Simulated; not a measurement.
How long does B2PLYP take for TiSi?

TiSi has 2 atoms, and is taken here as neutral and with spin multiplicity 3, which need not be its ground state. A run at the B2PLYP/def2-QZVPP level (163 basis functions) needed 71 s, on one NVIDIA H100 GPU and 2 threads of an AMD EPYC 7R13 (Zen 3).

Neighbour distances: Ti–Si 2.19 Å. Single points, computed with an electronic-structure code.

Method   Basis                       Energy (hartree)  Correlation energy (hartree)  Wall time  Hardware                                            Notes
LDA      def2-SVP (49 functions)     −1135.38311       –                             12 s       1 thread, Arm Neoverse V1                           unrestricted
PBE      def2-SVP (49 functions)     −1138.21247       –                             24 s       1 thread, Arm Neoverse V1                           unrestricted
r²SCAN   def2-SVP (49 functions)     −1138.51670       –                             3.8 min    1 thread, Arm Neoverse V1                           unrestricted
HF       def2-SVP (49 functions)     −1137.02480       –                             13 s       1 thread, Arm Neoverse V1                           unrestricted
B3LYP    def2-SVP (49 functions)     −1138.60674       –                             39 s       1 thread, Arm Neoverse V1                           unrestricted
PBE0     def2-SVP (49 functions)     −1138.24794       –                             39 s       1 thread, Arm Neoverse V1                           unrestricted
ωB97M-V  def2-SVP (49 functions)     −1138.48767       –                             26 s       1 thread, Arm Neoverse V1                           unrestricted
B2PLYP   def2-SVP (49 functions)     −1138.17548       –                             1.8 min    1 thread, Arm Neoverse V1                           14 frozen orbitals; unrestricted
B2PLYP   def2-QZVPP (163 functions)  −1138.42878       –                             71 s       1 × NVIDIA H100 + 2 threads, AMD EPYC 7R13 (Zen 3)  14 frozen orbitals; unrestricted
MP2      def2-SVP (49 functions)     −1137.26317       −0.23838                      21 s       1 thread, Arm Neoverse V1                           no frozen orbitals; unrestricted; density fitting
RPA@PBE  def2-SVP (49 functions)     −1137.26499       −0.34854                      22 s       1 thread, Arm Neoverse V1                           14 frozen orbitals; unrestricted
CCSD(T)  def2-SVP (49 functions)     −1137.17212       −0.21786                      53 s       1 thread, Arm Neoverse V1                           14 frozen orbitals; restricted open-shell

No ratio to PBE/def2-SVP is drawn for the higher levels, because of different hardware or settings or searches for a lower state. Some correlated runs don't start from the lowest Hartree–Fock determinant. ⟨S²⟩ of the unrestricted determinant reaches 3.71, against 2.00 for a pure spin state. The T1 diagnostic reaches 0.096, so coupled cluster is less dependable here than usual.

The B2PLYP/def2-QZVPP run was launched with:
    dft run in.yaml --threads 2 --pin off --events-out ev --progress --plain --max-ram 24576MiB --backend cuda --devices 0, --max-vram 18GiB

Times are wall-clock times, each measured once on a host shared with other jobs, which makes it rough. Other jobs may have used the GPU too. The times of the program are those of a development build of December 2026. Unless noted, its times include a search for a lower state from other starts. The results hold for the settings shown, and need not be converged.
